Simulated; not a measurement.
# CH6F2SiSn at 2 levels of theory: results, times and hardware

CH6F2SiSn (SMILES C[Si](F)(F)[SnH3]) has 11 atoms, and is taken here as neutral and with spin multiplicity 3, which need not be its ground state. A run at the PBE0/def2-SVPD level (170 basis functions) finished in 62 s, on 2 threads of an Arm Neoverse V2.

Neighbour distances include: Sn–Si 2.56 Å, Si–F 1.62 Å, Si–C 1.85 Å, Sn–H 1.71 Å. Single point, computed with an electronic-structure code. Settings: def2-SVPD (170 functions); unrestricted; core potential. PBE0 took 62 s on 2 threads of an Arm Neoverse V2. Result: energy −744.47787 hartree.

Another geometry was used too. Neighbour distances include: Sn–Si 2.51 Å, Si–F 1.60 Å, Si–C 1.88 Å, Sn–H 1.66 Å. Single point, run with an electronic-structure code. Settings: def2-SVP (116 functions); unrestricted; no search from other starts; core potential. r²SCAN-D4 took 6.6 s on 2 threads of an Arm Neoverse V2. Result: energy −744.75118 hartree.

The PBE0/def2-SVPD run was launched with `dft run input.yaml --threads 2 --pin off --max-ram 4350MiB --events-out events.jsonl --progress --plain --runs-dir runs`.

Times are wall-clock times, each measured once on a host shared with other jobs, which makes it rough. The times of the program are those of a development build of December 2026. Unless noted, its times include a search for a lower state from other starts. The results hold for the settings shown, and need not be converged.
